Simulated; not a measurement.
# How long does r²SCAN take for ZrNbB4?

The system is a crystal of composition ZrNbB4. A run at the r²SCAN level (6 atoms, 12×12×8 k mesh) took 2.7 min, on 1 thread of an Arm Neoverse V2.

Cell: 6 atoms, space group Pmmm, edges of 3.136, 3.433 and 5.435 Å, angles of 90°, 9.75 Å³ per atom. Single points with forces, stress, bands on a path, DOS, Bader charges, populations and fields on a grid, computed with an electronic-structure code. Settings: a 12×12×8 k mesh; no spin polarisation. Each run used 1 thread of an Arm Neoverse V2.

| Method | Basis | Gap (eV) | Pressure (GPa) | Largest force (eV/Å) | Wall time |
| --- | --- | --- | --- | --- | --- |
| PBE | PAW, 420 eV | none | 0.0 | 0.003 | 98 s |
| r²SCAN | PAW, 500 eV | none | −0.7 | 0.016 | 2.7 min |

No ratio is drawn from the two times, since the runs differ in settings.

The r²SCAN run was launched with `dft run input.yaml --threads 1 --pin off --max-ram 2560MiB --backend cpu --events-out ev --progress --plain --runs-dir out`.

Times are wall-clock times, each measured once on a host shared with other jobs, which makes it rough. The program was a development build of December 2026, and later builds may differ in speed. The results hold for the settings shown, and need not be converged.
